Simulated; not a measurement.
# C2H8MnN2O4S2 at 3 levels of theory: results, times and hardware

C2H8MnN2O4S2 has 19 atoms, and is taken here with a charge of +2 and with spin multiplicity 4, which need not be its ground state. A run at the PBE0-D4/def2-TZVP level (415 basis functions) finished in 13 s, on one NVIDIA H100 GPU and 2 threads of an AMD EPYC 7R13 (Zen 3).

Neighbour distances include: Mn–O 2.01 to 2.09 Å, Mn–N 1.84 to 1.85 Å, C–S 1.58 Å, C–N 1.22 Å. Single points, run with an electronic-structure code. Settings: def2-TZVP (415 functions); unrestricted; no search from other starts; density fitting. Hardware for each run: one NVIDIA H100 GPU and 2 threads of an AMD EPYC 7R13 (Zen 3).

| Method | Energy (hartree) | Wall time | Notes |
| --- | --- | --- | --- |
| PBE-D4 | −2437.47209 | 6.0 s | started from an earlier run |
| r²SCAN-D4 | −2438.23507 | 6.5 s | started from an earlier run |
| PBE0-D4 | −2437.47615 | 13 s |  |

No ratio to PBE-D4 is drawn for r²SCAN-D4 or PBE0-D4, because of different settings or a start from an earlier run. ⟨S²⟩ of the unrestricted determinant reaches 4.69, against 3.75 for a pure spin state.

The PBE0-D4 run was launched with `dft run in.yaml --threads 2 --pin off --events-out ev --progress --plain --max-ram 22528MiB --backend cuda --devices 0, --max-vram 18GiB`.

Times are wall-clock times, each measured once on a host shared with other jobs, which makes it rough. Other jobs may have used the GPU too. The times of the program are those of a development build of December 2026. The results hold for the settings shown, and need not be converged.
